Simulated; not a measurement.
# B2H2Se: results and run times by method

B2H2Se has 5 atoms, and is taken here as neutral and with spin multiplicity 1. A run at the CCSD(T)/def2-TZVPP level (138 basis functions) needed 2.6 s, on 2 threads of an AMD EPYC 9B45 (Zen 5). Every run below took under ten seconds.

Neighbour distances: B–Se 1.94 Å, B–B 1.59 Å, B–H 1.18 Å. Single points, computed with an electronic-structure code. Settings: def2-TZVPP (138 functions). Hardware for each run: 2 threads of an AMD EPYC 9B45 (Zen 5).

| Method | Energy (hartree) | Correlation energy (hartree) | HOMO–LUMO gap (eV) | Wall time | Notes |
| --- | --- | --- | --- | --- | --- |
| PBE-D4 | −2452.01153 | – | – | 0.50 s |  |
| r²SCAN-D4 | −2452.40907 | – | – | 0.85 s |  |
| B3LYP-D4 | −2452.50425 | – | – | 0.65 s |  |
| PBE0-D4 | −2452.09998 | – | 4.92 | 0.65 s |  |
| ωB97M-V | −2452.29129 | – | – | 1.9 s |  |
| CCSD(T) | −2450.87971 | −0.50464 | – | 2.6 s | 11 frozen orbitals |

At the same numerical settings on the same kind of machine, CCSD(T) took about 1.3 times as long as ωB97M-V.

The CCSD(T) run was launched with `dft run in.yaml --threads 2 --pin off --events-out ev --progress --plain --max-ram 4352MiB`.

Times are wall-clock times, each measured once on a host shared with other jobs, which makes it rough. The times of the program are those of a development build of December 2026. Unless noted, its times include a search for a lower state from other starts. Results belong to these settings; their convergence is not shown here.
